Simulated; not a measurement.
The cost of calculations on C4H8GeOS

C4H8GeOS (SMILES C=C1C[O][GeH]([SH])[CH2]1) has 15 atoms, and is taken here as neutral and with spin multiplicity 3, which need not be its ground state. A run at the PBE0/def2-SVPD level (232 basis functions) took 14 s, on 4 threads of an Arm Neoverse V1. Every run below took under a minute.

Neighbour distances include: Ge–S 2.22 Å, Ge–O 1.80 Å, Ge–C 1.96 Å, C–O 1.41 Å. Single point, run with an electronic-structure code. Settings: def2-SVPD (232 functions); unrestricted. PBE0 took 14 s on 4 threads of an Arm Neoverse V1. Result: energy −2706.32823 hartree.

Another geometry was used too. Neighbour distances include: Ge–S 2.21 Å, Ge–O 1.79 Å, Ge–C 2.01 Å, C–O 1.41 Å. Single point, run with an electronic-structure code. Settings: def2-SVP (160 functions); unrestricted; no search from other starts. r²SCAN-D4 took 5.7 s on 4 threads of an Arm Neoverse V1. Result: energy −2706.80737 hartree.

The PBE0/def2-SVPD run was launched with:
    dft run input.yaml --threads 4 --pin off --max-ram 7830MiB --events-out events.jsonl --progress --plain --runs-dir runs

Times are wall-clock times, each measured once on a shared host, where other jobs can slow it. The program was a development build of December 2026, and later builds may differ in speed. Unless noted, its times include a search for a lower state from other starts. Results belong to these settings; their convergence is not shown here.
